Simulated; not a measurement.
# How long does r²SCAN take for BBr3?

The system is a periodic cell of composition BBr3. A relaxation of cell and atoms at the r²SCAN+rVV10 level (8 atoms, 4×4×4 k mesh) finished in 2.2 min, on 4 threads of an Arm Neoverse V2. Every run below took under five minutes.

Starting cell: 8 atoms, space group P-1, edges of 6.549, 6.549 and 8.100 Å, angles of 67.9°, 67.9° and 60.1°, 33.89 Å³ per atom. Relaxation of cell and atoms, computed with an electronic-structure code. Further output: fields on a grid. Settings: plane waves to 500 eV with PAW; a 4×4×4 k mesh; no spin polarisation. r²SCAN+rVV10 took 2.2 min on 4 threads of an Arm Neoverse V2. Result: relaxed volume 30.27 Å³/atom, gap 3.90 eV.

Starting cell: 8 atoms, space group P-1, edges of 6.570, 6.656 and 6.676 Å, angles of 69.7°, 79.7° and 75°, 32.90 Å³ per atom. Relaxation of cell and atoms, computed with an electronic-structure code. Settings: plane waves to 420 eV with PAW; a 4×4×4 k mesh; no spin polarisation. PBEsol took 3.9 min on 4 threads of an Arm Neoverse V2. Result: relaxed volume 33.89 Å³/atom, gap 3.54 eV.

The r²SCAN+rVV10 run was launched with `dft run input.yaml --threads 4 --pin off --max-ram 4608MiB --backend cpu --events-out ev --progress --plain --runs-dir out`.

Times are wall-clock times, each measured once on a shared host, where other jobs can slow it. The times of the program are those of a development build of December 2026. Gaps are read on the k mesh, which can miss the band edges. The results hold for the settings shown, and need not be converged.
